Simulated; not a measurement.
# What PBE and PBE0 cost for In9Sb9H24

In9Sb9H24 has 42 atoms, and is taken here as neutral and with spin multiplicity 1. A run at the PBE0-D4/def2-TZVP level (1044 basis functions) took 19 s, on one NVIDIA H100 GPU and 5 threads of an AMD EPYC 7R13 (Zen 3), building on an earlier run. Every run below took under a minute.

Neighbour distances: In–Sb 2.85 to 2.96 Å, Sb–H 1.72 Å, In–H 1.74 to 1.75 Å. Single points, run with an electronic-structure code. Settings: def2-TZVP (1044 functions); no search from other starts; density fitting; core potential; started from an earlier run. Each one ran with one NVIDIA H100 GPU and 5 threads of an AMD EPYC 7R13 (Zen 3).

| Method | Energy (hartree) | HOMO–LUMO gap (eV) | Dipole (D) | Wall time | Notes |
| --- | --- | --- | --- | --- | --- |
| PBE-D4 | −3888.32070 | 2.86 | – | 11 s |  |
| r²SCAN-D4 | −3889.82087 | 3.23 | – | 13 s |  |
| PBE0-D4 | −3888.45180 | 4.33 | 1.41 | 19 s | also forces |

No ratio to PBE-D4 is drawn for r²SCAN-D4 or PBE0-D4, because of different settings or a start from an earlier run.

The PBE0-D4 run was launched with `dft run in.yaml --threads 5 --pin off --events-out ev --progress --plain --max-ram 66560MiB --backend cuda --devices 0, --max-vram 37GiB`.

Each time is the wall time of a single run on a host shared with other jobs, which makes it rough. Other jobs may have used the GPU too. The times of the program are those of a development build of December 2026. Results belong to these settings; their convergence is not shown here.
